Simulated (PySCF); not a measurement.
# The cost of calculations on C9H16O3

C9H16O3 (SMILES CC=COCCC(=O)OCCC) has 28 atoms, and is taken here as neutral and with spin multiplicity 1. An NMR calculation at the X3LYP/cc-pVDZ level (248 basis functions) took 74 s in PySCF, on 1 thread of an Arm Neoverse V1. Every run below took under five minutes.

Neighbour distances: C–O 1.20 to 1.43 Å, C–C 1.33 to 1.54 Å, C–H 1.08 to 1.10 Å. NMR calculations, computed with PySCF 2.14.0 (with in-house routines). Settings: density fitting. Each run used 1 thread of an Arm Neoverse V1.
- KT3 (6-31G*, 200 functions): 77 s; mean C shielding 126.7 ppm, mean H shielding 29.86 ppm, HOMO–LUMO gap 4.32 eV
- X3LYP (cc-pVDZ, 248 functions): 74 s; mean C shielding 123.1 ppm, mean H shielding 29.17 ppm, HOMO–LUMO gap 6.15 eV

No cost ratio is given, since the runs differ in settings.

Times are wall-clock times, each measured once on a shared host, where other jobs can slow it. The results hold for the settings shown, and need not be converged.
